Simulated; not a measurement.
Timings for W4Se8: PBE, RPA@PBE and more

W4Se8 has 12 atoms, and is taken here as neutral and with spin multiplicity 1. A run at the RPA@PBE/def2-TZVP level (544 basis functions) needed 13 s, on one NVIDIA H100 GPU and 2 threads of an AMD EPYC 7R13 (Zen 3), building on an earlier run.

Neighbour distances: W–W 2.46 to 2.99 Å, W–Se 2.30 to 3.40 Å, Se–Se 2.36 to 2.44 Å. Single points, run with an electronic-structure code. Settings: def2-TZVP (544 functions); no search from other starts; core potential. Hardware for each run: one NVIDIA H100 GPU and 2 threads of an AMD EPYC 7R13 (Zen 3).

Method       Energy (hartree)  Correlation energy (hartree)  HOMO–LUMO gap (eV)  Dipole (D)  Wall time  Notes
PBE-D4       −19478.82320      –                             0.61                2.67        8.0 s      density fitting; started from an earlier run; also forces
r²SCAN-D4    −19481.51278      –                             0.71                –           7.5 s      density fitting; started from an earlier run
PBE0-D3(BJ)  −19479.15670      –                             –                   –           8.5 s      density fitting
MP2          −19468.82067      −4.19148                      –                   –           34 s       72 frozen orbitals; started from an earlier run
RPA@PBE      −19469.77671      −5.41575                      –                   –           13 s       72 frozen orbitals; started from an earlier run

No ratio to PBE-D4 is drawn for the higher levels, since the runs differ in settings.

The RPA@PBE run was launched with:
    dft run in.yaml --threads 2 --pin off --events-out ev --progress --plain --max-ram 32768MiB --backend cuda --devices 0, --max-vram 18GiB

Each time is the wall time of a single run on a host shared with other jobs, which makes it rough. Other jobs may have used the GPU too. The times of the program are those of a development build of December 2026. The results hold for the settings shown, and need not be converged.
